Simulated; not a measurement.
# How long does HSE06 take for Ba8HfZr7O24?

The system is a periodic cell of composition Ba8HfZr7O24. A run at the HSE06 level (40 atoms, 1×1×1 shifted k mesh) took 2.1 min, on 7 threads of an Arm Neoverse V2. Every run below took under five minutes.

Cell: 40 atoms, space group P1, edges of 8.407 Å, angles of 90°, 14.86 Å³ per atom. Single points with forces, populations and analysis of states, computed with an electronic-structure code. Settings: a 1×1×1 shifted k mesh; no spin polarisation; symmetry off. Hardware for each run: 7 threads of an Arm Neoverse V2.
- r²SCAN (plane waves to 500 eV with PAW): 17 s; gap 4.18 eV, largest force 3.856 eV/Å
- HSE06 (plane waves to 420 eV with PAW): 2.1 min; gap 5.23 eV, largest force 3.697 eV/Å

No cost ratio is given, since the runs differ in settings. The forces show that the atoms are well away from equilibrium.

The HSE06 run was launched with `dft run in.yaml --threads 7 --pin off --max-ram 13300MiB --runs-dir r --events-out ev --progress --plain`.

Times are wall-clock times, each measured once on a host shared with other jobs, which makes it rough. The times of the program are those of a development build of December 2026. Gaps are read on the k mesh, which can miss the band edges. The 1×1×1 mesh is coarse, and a denser one would cost more. The results hold for the settings shown, and need not be converged.
